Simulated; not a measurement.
# BSiH2F: results and run times by method

BSiH2F (SMILES F[B][SiH2-]) has 5 atoms, and is taken here with a charge of −1 and with spin multiplicity 2. A run at the r²SCAN-D4/def2-SVPD level (83 basis functions) needed 1.9 s, on 1 thread of an Intel Xeon 6975P-C (Granite Rapids).

Neighbour distances: B–Si 1.29 Å, B–F 1.34 Å, Si–H 0.93 Å. Single points, run with an electronic-structure code. Settings: unrestricted. Each run used 1 thread of an Intel Xeon 6975P-C (Granite Rapids).

| Method | Basis | Energy (hartree) | Wall time | Notes |
| --- | --- | --- | --- | --- |
| r²SCAN-D4 | def2-SVPD (83 functions) | −414.21504 | 1.9 s | no search from other starts |
| HF | STO-3G (21 functions) | −408.06506 | 0.14 s |  |

No cost ratio is given, since the runs differ in settings. The highest filled level lies above zero in at least one run, where the extra charge is then held only by the finite basis.

The r²SCAN-D4/def2-SVPD run was launched with `dft run input.yaml --threads 1 --pin off --max-ram 2610MiB --events-out events.jsonl --progress --plain --runs-dir runs`.

Each time is the wall time of a single run on a shared host, where other jobs can slow it. The times of the program are those of a development build of December 2026. Unless noted, its times include a search for a lower state from other starts. Results belong to these settings; their convergence is not shown here.
